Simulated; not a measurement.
How long does CCSDT(Q) take for GeP2H?

GeP2H has 4 atoms, and is taken here with a charge of +1 and with spin multiplicity 5, which need not be its ground state. A run at the CCSDT(Q)/cc-pVDZ level (68 basis functions) took 1.9 min, on 1 thread of an Arm Neoverse V2. Every run below took under five minutes.

Neighbour distances: Ge–P 2.25 Å, P–P 2.07 Å, P–H 1.42 Å. Single points, run with an electronic-structure code. Settings: cc-pVDZ (68 functions); unrestricted. Each one ran with 1 thread of an Arm Neoverse V2.

Method    Energy (hartree)  Correlation energy (hartree)  Wall time  Notes
PBE       −2759.22925       –                             15 s
revPBE    −2759.57601       –                             15 s
r²SCAN    −2759.79174       –                             47 s
HF        −2757.05356       –                             7.5 s
B3LYP     −2759.93474       –                             15 s
PBE0      −2759.33914       –                             17 s
ωB97M-V   −2759.69618       –                             55 s
B2PLYP    −2759.17492       –                             16 s       24 frozen orbitals
RPA@PBE   −2757.45199       −0.44263                      28 s       24 frozen orbitals
CCSD(T)   −2757.32764       −0.27407                      37 s       24 frozen orbitals
CCSDT(Q)  −2757.33016       −0.27659                      1.9 min    24 frozen orbitals

No ratio to PBE is drawn for the higher levels, because of searches for a lower state. CCSDT(Q) lies 2.52 millihartree below CCSD(T).

The CCSDT(Q) run was launched with:
    dft run in.yaml --threads 1 --pin off --events-out ev --progress --plain --max-ram 2393MiB

Each time is the wall time of a single run on a shared host, where other jobs can slow it. The program was a development build of December 2026, and later builds may differ in speed. Unless noted, its times include a search for a lower state from other starts. The results hold for the settings shown, and need not be converged.
